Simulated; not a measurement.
How long does HSE06 take for Ga49O71?

The system is a supercell of composition Ga49O71 with a charge of +2 per cell. A run at the HSE06 level (120 atoms, 1×1×1 shifted k mesh) finished in 1.8 min, on one NVIDIA GB200 GPU and 8 threads of an Arm Neoverse V2.

Cell: 120 atoms, edges of 12.277, 9.142 and 11.621 Å, angles of 90°, 103.7° and 90°, 10.56 Å³ per atom. Single point with forces, populations and analysis of states, computed with an electronic-structure code. Settings: plane waves to 420 eV with PAW; a 1×1×1 shifted k mesh; spin-polarised; symmetry off. HSE06 took 1.8 min on one NVIDIA GB200 GPU and 8 threads of an Arm Neoverse V2. Result: gap 1.42 eV, largest force 0.279 eV/Å, net moment 1.00 μB.

Starting cell: 120 atoms, edges of 12.277, 9.142 and 11.621 Å, angles of 90°, 103.7° and 90°, 10.56 Å³ per atom. Its atoms' positions may differ from those above. Relaxation of the atoms, run with an electronic-structure code. Further output: populations. Settings: plane waves to 420 eV with PAW; a 1×1×1 shifted k mesh; spin-polarised; symmetry off. PBEsol took 26 s on one NVIDIA GB200 GPU and 8 threads of an Arm Neoverse V2. Result: gap 0.38 eV, net moment 1.00 μB.

The HSE06 run was launched with:
    dft run in.yaml --threads 8 --pin off --max-ram 118750MiB --runs-dir r --events-out ev --progress --plain --backend cuda --devices 0, --max-vram 170GiB

Times are wall-clock times, each measured once on a host shared with other jobs, which makes it rough. Other jobs may have used the GPU too. The times of the program are those of a development build of December 2026. With spin, its times can include a search for a lower state. Gaps lie between the cell's highest filled and lowest empty level on the k mesh. Results belong to these settings; their convergence is not shown here.
